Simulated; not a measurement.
# The cost of calculations on C4H4BrCl

C4H4BrCl (SMILES ClC1(Br)C2CC21) has 10 atoms, and is taken here as neutral and with spin multiplicity 1. A run at the r²SCAN-D4/def2-SVP level (126 basis functions) finished in 3.6 s, on 2 threads of an Intel Xeon at 2.7 GHz. Every run below took under ten seconds.

Neighbour distances: C–Br 1.96 Å, C–Cl 1.76 Å, C–C 1.48 to 1.50 Å, C–H 1.07 to 1.08 Å. Single points, run with an electronic-structure code. Hardware for each run: 2 threads of an Intel Xeon at 2.7 GHz.
- r²SCAN-D4 (def2-SVP, 126 functions; no search from other starts): 3.6 s; energy −3188.40876 hartree
- HF (STO-3G, 51 functions): 0.76 s; energy −3151.08785 hartree

No ratio is drawn from the two times, since the runs differ in settings.

The r²SCAN-D4/def2-SVP run was launched with `dft run input.yaml --threads 2 --pin off --max-ram 4350MiB --events-out events.jsonl --progress --plain --runs-dir runs`.

Each time is the wall time of a single run on a host shared with other jobs, which makes it rough. The program was a development build of December 2026, and later builds may differ in speed. Unless noted, its times include a search for a lower state from other starts. The results hold for the settings shown, and need not be converged.
